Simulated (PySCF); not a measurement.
# BGeH3Se3F2 at 2 levels of theory: results, times and hardware

BGeH3Se3F2 (SMILES F[B](F)[Ge]([SeH])([SeH])[SeH]) has 10 atoms, and is taken here as neutral and with spin multiplicity 1. An NMR calculation at the PBE0/pcSseg-1 level (230 basis functions) needed 2.9 min in PySCF, on 1 thread of an Intel Xeon at 2.5 GHz. Every run below took under five minutes.

Neighbour distances: Ge–Se 2.39 to 2.42 Å, B–Ge 2.06 Å, B–F 1.31 Å, Se–H 1.44 Å. NMR calculations, computed with PySCF 2.14.0 (with in-house routines). Settings: density fitting. Each one ran with 1 thread of an Intel Xeon at 2.5 GHz.
- PBE0 (pcSseg-1, 230 functions; also field gradients and fields on a grid): 2.9 min; mean H shielding 30.16 ppm, HOMO–LUMO gap 5.08 eV
- WP04 (pcSseg-0, 133 functions; continuum solvent, acetonitrile): 42 s; mean H shielding 31.82 ppm, HOMO–LUMO gap 4.09 eV

No cost ratio is given, since the runs differ in settings.

Times are wall-clock times, each measured once on a shared host, where other jobs can slow it. The results hold for the settings shown, and need not be converged.
